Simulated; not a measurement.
Timings for MgBOCl: HF and r²SCAN

MgBOCl has 4 atoms, and is taken here as neutral and with spin multiplicity 1. A run at the r²SCAN-D4/def2-SVP level (64 basis functions) took 1.2 s, on 2 threads of an Arm Neoverse V1. Every run below took under ten seconds.

Neighbour distances include: Mg–Cl 2.54 Å, B–Cl 1.72 Å, Mg–O 1.90 Å, Mg–B 2.50 Å. Single points, computed with an electronic-structure code. Hardware for each run: 2 threads of an Arm Neoverse V1.

Method     Basis                    Energy (hartree)  Wall time  Notes
r²SCAN-D4  def2-SVP (64 functions)  −759.98979        1.2 s      no search from other starts
HF         STO-3G (28 functions)    −749.84013        0.10 s

No cost ratio is given, since the runs differ in settings.

The r²SCAN-D4/def2-SVP run was launched with:
    dft run input.yaml --threads 2 --pin off --max-ram 4350MiB --events-out events.jsonl --progress --plain --runs-dir runs

Times are wall-clock times, each measured once on a host shared with other jobs, which makes it rough. The times of the program are those of a development build of December 2026. Unless noted, its times include a search for a lower state from other starts. The results hold for the settings shown, and need not be converged.
